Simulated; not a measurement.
# Timings for CH4ClFOSi: LDA, CCSD(T) and more

CH4ClFOSi (SMILES CO[SiH](F)Cl) has 9 atoms, and is taken here as neutral and with spin multiplicity 1. A run at the CCSD(T)/def2-TZVPP level (233 basis functions) needed 27 s, on 4 threads of an Intel Xeon 6975P-C (Granite Rapids). Every run below took under a minute.

Neighbour distances include: Si–Cl 2.04 Å, Si–F 1.59 Å, Si–O 1.61 Å, C–O 1.42 Å. Single points, computed with an electronic-structure code. Each run used 4 threads of an Intel Xeon 6975P-C (Granite Rapids).

| Method | Basis | Energy (hartree) | Correlation energy (hartree) | HOMO–LUMO gap (eV) | Dipole (D) | Wall time | Notes |
| --- | --- | --- | --- | --- | --- | --- | --- |
| LDA | def2-TZVPP (233 functions) | −961.35486 | – | 7.45 | – | 0.60 s |  |
| revPBE-D4 | def2-TZVPP (233 functions) | −965.34693 | – | 7.63 | – | 0.95 s |  |
| B97M-V | def2-TZVPP (233 functions) | −965.30158 | – | 8.32 | – | 3.4 s |  |
| r²SCAN-D4 | def2-TZVPP (233 functions) | −965.39756 | – | 8.42 | 1.51 | 1.9 s | also forces |
| HSE06-D4 | def2-TZVPP (233 functions) | −965.03495 | – | 9.29 | – | 1.5 s |  |
| PBE0-D4 | def2-TZVPP (233 functions) | −965.05934 | – | 10.08 | – | 1.3 s |  |
| r²SCANh-D4 | def2-TZVPP (233 functions) | −965.38363 | – | 9.32 | – | 2.1 s |  |
| B2PLYP | def2-TZVPP (233 functions) | −965.16898 | – | – | – | 2.3 s | 13 frozen orbitals |
| MP2 | def2-QZVPP (431 functions) | −964.30309 | −1.04727 | – | – | 8.5 s | 13 frozen orbitals |
| RPA@PBE | def2-TZVPP (233 functions) | −964.69454 | −1.53563 | – | – | 2.1 s | 13 frozen orbitals |
| CCSD(T) | def2-TZVPP (233 functions) | −964.25848 | −1.03563 | – | – | 27 s | 13 frozen orbitals |

At the same numerical settings on the same kind of machine, B2PLYP/def2-TZVPP took about 0.68 times as long as B97M-V/def2-TZVPP, RPA@PBE/def2-TZVPP about 0.63 times and CCSD(T)/def2-TZVPP about 7.8 times. A ratio under one can come from fewer iterations or a quieter host. No ratio to B97M-V/def2-TZVPP is drawn for MP2/def2-QZVPP, since the runs differ in settings.

The CCSD(T)/def2-TZVPP run was launched with `dft run in.yaml --threads 4 --pin off --events-out ev --progress --plain --max-ram 10444MiB`.

Each time is the wall time of a single run on a host shared with other jobs, which makes it rough. The times of the program are those of a development build of December 2026. Unless noted, its times include a search for a lower state from other starts. Results belong to these settings; their convergence is not shown here.
